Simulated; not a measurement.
# C6H5BO at 2 levels of theory: results, times and hardware

C6H5BO (SMILES C#CC1=C(O)C=CB1) has 13 atoms, and is taken here as neutral and with spin multiplicity 1. A run at the r²SCAN-D4/def2-SVP level (137 basis functions) took 4.8 s, on 2 threads of an Intel Xeon at 2.5 GHz (Skylake/Cascade Lake).

Neighbour distances include: C–O 1.34 Å, C–C 1.20 to 1.49 Å, B–C 1.55 to 1.59 Å, O–H 0.97 Å. Single points, computed with an electronic-structure code. Each run used 2 threads of an Intel Xeon at 2.5 GHz (Skylake/Cascade Lake).
- r²SCAN-D4 (def2-SVP, 137 functions; no search from other starts): 4.8 s; energy −331.15658 hartree, HOMO–LUMO gap 1.36 eV
- HF (STO-3G, 45 functions): 0.88 s; energy −325.39627 hartree

No ratio is drawn from the two times, since the runs differ in settings.

The r²SCAN-D4/def2-SVP run was launched with `dft run input.yaml --threads 2 --pin off --max-ram 5220MiB --events-out events.jsonl --progress --plain --runs-dir runs`.

Times are wall-clock times, each measured once on a shared host, where other jobs can slow it. The times of the program are those of a development build of December 2026. Unless noted, its times include a search for a lower state from other starts. Results belong to these settings; their convergence is not shown here.
